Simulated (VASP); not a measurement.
# How long does r²SCAN take for W2P?

The system is a crystal of composition W2P. A run at the r²SCAN level (6 atoms, 7×7×11 k mesh) took 4.3 min in VASP, with 1 MPI rank on an Intel Xeon Platinum 8488C (Sapphire Rapids).

Starting cell: 6 atoms, space group P4_2/mnm, edges of 5.458, 5.458 and 3.516 Å, angles of 90°, 17.45 Å³ per atom. Relaxation of cell and atoms, computed with VASP 6.6.1. Settings: plane waves to 600 eV with PAW (P, W_sv); a 4×4×6 k mesh; no spin polarisation. PBE took 10 min with 1 MPI rank on an Intel Xeon. Result: relaxed volume 17.13 Å³/atom, no gap.

Another cell: 6 atoms, space group P4_2/mnm, edges of 4.953, 4.953 and 3.159 Å, angles of 90°, 12.91 Å³ per atom. Single point with forces, stress and fields on a grid, computed with VASP 6.6.1. Settings: plane waves to 520 eV with PAW (P, W_sv); a 7×7×11 k mesh; no spin polarisation. r²SCAN took 4.3 min with 1 MPI rank on an Intel Xeon Platinum 8488C (Sapphire Rapids). Result: no gap, pressure 108.5 GPa, largest force 4.115 eV/Å.

The forces show that the atoms are well away from equilibrium. The time of r²SCAN includes a first step with PBE, which took 59 s.

Each step of the r²SCAN run was launched with `mpirun -np 1 vasp_std > vasp.out`.

Times are wall-clock times, each measured once on a host shared with other jobs, which makes it rough. The results hold for the settings shown, and need not be converged.
